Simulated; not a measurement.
# Timings for BGe8PH16: PBE, PBE0 and more

BGe8PH16 has 26 atoms, and is taken here with a charge of +1 and with spin multiplicity 2. A run at the PBE0-D4/def2-TZVP level (548 basis functions) took 35 s, on one NVIDIA H100 GPU and 2 threads of an AMD EPYC 7R13 (Zen 3). Every run below took under a minute.

Neighbour distances include: Ge–Ge 2.45 to 2.47 Å, Ge–P 2.36 to 2.40 Å, B–Ge 2.05 to 2.07 Å, Ge–H 1.55 to 1.56 Å. Single points, computed with an electronic-structure code. Settings: def2-TZVP (548 functions); unrestricted; no search from other starts; density fitting. Hardware for each run: one NVIDIA H100 GPU and 2 threads of an AMD EPYC 7R13 (Zen 3).

| Method | Energy (hartree) | Wall time | Notes |
| --- | --- | --- | --- |
| PBE-D4 | −16989.01382 | 17 s | started from an earlier run |
| BHLYP-D4 | −16991.56233 | 41 s | started from an earlier run |
| PBE0-D4 | −16989.48605 | 35 s |  |

No ratio to PBE-D4 is drawn for BHLYP-D4 or PBE0-D4, because of different settings or a start from an earlier run.

The PBE0-D4 run was launched with `dft run in.yaml --threads 2 --pin off --events-out ev --progress --plain --max-ram 32768MiB --backend cuda --devices 0, --max-vram 18GiB`.

Times are wall-clock times, each measured once on a host shared with other jobs, which makes it rough. Other jobs may have used the GPU too. The program was a development build of December 2026, and later builds may differ in speed. The results hold for the settings shown, and need not be converged.
